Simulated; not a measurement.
CNSi: results and run times by method

CNSi has 3 atoms, and is taken here as neutral and with spin multiplicity 4, which need not be its ground state. A run at the CCSD(T)/def2-QZVPP level (184 basis functions) took 2.2 min, on 4 threads of an Intel Xeon Platinum 8259CL (Cascade Lake). Every run below took under five minutes.

Neighbour distances: Si–N 1.71 Å, C–N 1.18 Å. The geometry need not be a minimum. Single points, computed with an electronic-structure code.

Method          Basis                       Energy (hartree)  Correlation energy (hartree)  Wall time  Hardware                                              Notes
BLYP            cc-pVDZ (46 functions)      −382.13679        –                             1.6 s      1 thread, Arm Neoverse V2                             unrestricted
PBE             cc-pVDZ (46 functions)      −381.89890        –                             1.6 s      1 thread, Arm Neoverse V2                             unrestricted
B97M-V          cc-pVDZ (46 functions)      −382.07012        –                             4.4 s      1 thread, Arm Neoverse V2                             unrestricted
r²SCAN          cc-pVDZ (46 functions)      −382.07861        –                             3.5 s      1 thread, Arm Neoverse V2                             unrestricted
HF              cc-pVDZ (46 functions)      −381.11612        –                             0.48 s     1 thread, Arm Neoverse V2                             unrestricted
B3LYP           cc-pVDZ (46 functions)      −382.16099        –                             1.4 s      1 thread, Arm Neoverse V2                             unrestricted
PBE0            cc-pVDZ (46 functions)      −381.91631        –                             1.4 s      1 thread, Arm Neoverse V2                             unrestricted
ωB97M-V         cc-pVDZ (46 functions)      −382.09381        –                             3.9 s      1 thread, Arm Neoverse V2                             unrestricted
B2PLYP          cc-pVDZ (46 functions)      −381.93238        –                             2.9 s      1 thread, Arm Neoverse V2                             7 frozen orbitals; unrestricted
MP2             cc-pVDZ (46 functions)      −381.41036        −0.29423                      0.93 s     1 thread, Intel Xeon 6975P-C (Granite Rapids)         7 frozen orbitals; unrestricted; also forces
RPA@PBE         cc-pVDZ (46 functions)      −381.58379        −0.55112                      2.1 s      1 thread, Arm Neoverse V2                             7 frozen orbitals; unrestricted
SC-NEVPT2(3,8)  cc-pVDZ (46 functions)      −381.40425        –                             4.3 s      1 thread, Arm Neoverse V2                             frozen core; restricted open-shell; also forces
CCSD(T)         cc-pVDZ (46 functions)      −381.44485        −0.32872                      5.5 s      1 thread, Arm Neoverse V2                             7 frozen orbitals; unrestricted
CCSD(T)         cc-pVTZ (94 functions)      −381.55460        −0.39830                      36 s       1 × NVIDIA H100 + 2 threads, AMD EPYC 7R13 (Zen 3)    7 frozen orbitals; unrestricted; also forces
CCSD(T)         def2-QZVPP (184 functions)  −381.58902        −0.42032                      2.2 min    4 threads, Intel Xeon Platinum 8259CL (Cascade Lake)  7 frozen orbitals; unrestricted
CCSDT(Q)        cc-pVDZ (46 functions)      −381.44933        −0.33320                      37 s       1 thread, Arm Neoverse V2                             7 frozen orbitals; unrestricted

No ratio to PBE/cc-pVDZ is drawn for the higher levels, because of different hardware or settings or searches for a lower state. CCSDT(Q)/cc-pVDZ lies 4.48 millihartree below CCSD(T)/cc-pVDZ. The T1 diagnostic reaches 0.057, so coupled cluster is less dependable here than usual.

The CCSD(T)/def2-QZVPP run was launched with:
    dft run in.yaml --threads 4 --pin off --events-out ev --progress --plain --max-ram 9574MiB

Each time is the wall time of a single run on a shared host, where other jobs can slow it. Other jobs may have used the GPU too. The program was a development build of December 2026, and later builds may differ in speed. Unless noted, its times include a search for a lower state from other starts. The results hold for the settings shown, and need not be converged.
